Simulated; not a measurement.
# What PBE and CCSD(T) cost for AlNH6O2

AlNH6O2 has 10 atoms, and is taken here as neutral and with spin multiplicity 1. A run at the CCSD(T)/def2-TZVPP level (219 basis functions) took 76 s, on 4 threads of an Intel Xeon at 2.5 GHz. Every run below took under five minutes.

Neighbour distances include: Al–O 1.70 Å, Al–N 1.87 Å, Al–H 1.79 to 1.81 Å, O–H 0.95 Å. The geometry comes from a search for a transition state. Single points, computed with an electronic-structure code. Each one ran with 4 threads of an Intel Xeon at 2.5 GHz.

| Method | Basis | Energy (hartree) | Correlation energy (hartree) | HOMO–LUMO gap (eV) | Wall time | Notes |
| --- | --- | --- | --- | --- | --- | --- |
| LDA | def2-TZVPP (219 functions) | −448.83889 | – | – | 1.7 s |  |
| PBE-D4 | def2-TZVPP (219 functions) | −451.08303 | – | – | 2.7 s |  |
| B97M-V | def2-TZVPP (219 functions) | −451.33156 | – | – | 7.5 s |  |
| r²SCAN-D4 | def2-TZVPP (219 functions) | −451.32072 | – | – | 4.6 s |  |
| HF | STO-3G (30 functions) | −443.90119 | – | – | 0.20 s |  |
| B3LYP-D4 | def2-TZVPP (219 functions) | −451.48631 | – | – | 3.4 s |  |
| PBE0-D4 | def2-TZVPP (219 functions) | −451.10692 | – | 7.86 | 3.3 s |  |
| ωB97M-V | def2-TZVPP (219 functions) | −451.35192 | – | – | 8.1 s |  |
| PBE-QIDH | def2-TZVPP (219 functions) | −450.99098 | – | – | 7.0 s | 8 frozen orbitals |
| MP2 | def2-QZVPP (421 functions) | −450.68327 | −0.88784 | – | 24 s | 8 frozen orbitals |
| RPA@PBE | def2-TZVPP (219 functions) | −451.02197 | −1.29352 | – | 6.5 s | 8 frozen orbitals |
| CCSD(T) | def2-TZVPP (219 functions) | −450.64948 | −0.87267 | – | 76 s | 8 frozen orbitals |

At the same numerical settings on the same kind of machine, PBE-QIDH/def2-TZVPP took about 2.6 times as long as PBE-D4/def2-TZVPP, RPA@PBE/def2-TZVPP about 2.5 times and CCSD(T)/def2-TZVPP about 28 times. No ratio to PBE-D4/def2-TZVPP is drawn for MP2/def2-QZVPP, since the runs differ in settings.

The CCSD(T)/def2-TZVPP run was launched with `dft run in.yaml --threads 4 --pin off --events-out ev --progress --plain --max-ram 9574MiB`.

Each time is the wall time of a single run on a host shared with other jobs, which makes it rough. The program was a development build of December 2026, and later builds may differ in speed. Unless noted, its times include a search for a lower state from other starts. The results hold for the settings shown, and need not be converged.
